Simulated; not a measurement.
# Cd3Zn13Si16P32 at 2 levels of theory: results, times and hardware

The system is a periodic cell of composition Cd3Zn13Si16P32. A run at the HSE06 level (64 atoms, 1×1×1 k mesh) needed 1.7 min, on one NVIDIA H100 GPU and 2 threads of an AMD EPYC 7R13 (Zen 3). Every run below took under five minutes.

Cell: 64 atoms, space group P1, edges of 10.813, 10.802 and 10.471 Å, angles of 90°, 19.11 Å³ per atom. Single point with forces, populations, fields on a grid and analysis of states, run with an electronic-structure code. Settings: plane waves to 420 eV with PAW; a 1×1×1 k mesh; no spin polarisation. HSE06 took 1.7 min on one NVIDIA H100 GPU and 2 threads of an AMD EPYC 7R13 (Zen 3). Result: gap 1.95 eV, largest force 0.525 eV/Å.

The forces show that the atoms are well away from equilibrium.

Starting cell: 64 atoms, space group P1, edges of 10.816, 10.816 and 10.456 Å, angles of 90°, 19.11 Å³ per atom. Relaxation of the atoms and part of the cell, run with an electronic-structure code. Further output: populations. Settings: plane waves to 420 eV with PAW; a 1×1×1 shifted k mesh; no spin polarisation; symmetry off. PBEsol took 36 s on one NVIDIA H100 GPU and 2 threads of an AMD EPYC 7R13 (Zen 3). Result: relaxed volume 19.11 Å³/atom, gap 1.77 eV.

The HSE06 run was launched with `dft run in.yaml --threads 2 --pin off --max-ram 30400MiB --runs-dir r --events-out ev --progress --plain --backend cuda --devices 0, --max-vram 18GiB`.

Times are wall-clock times, each measured once on a host shared with other jobs, which makes it rough. Other jobs may have used the GPU too. The program was a development build of December 2026, and later builds may differ in speed. Gaps are read on the k mesh, which can miss the band edges. The results hold for the settings shown, and need not be converged.
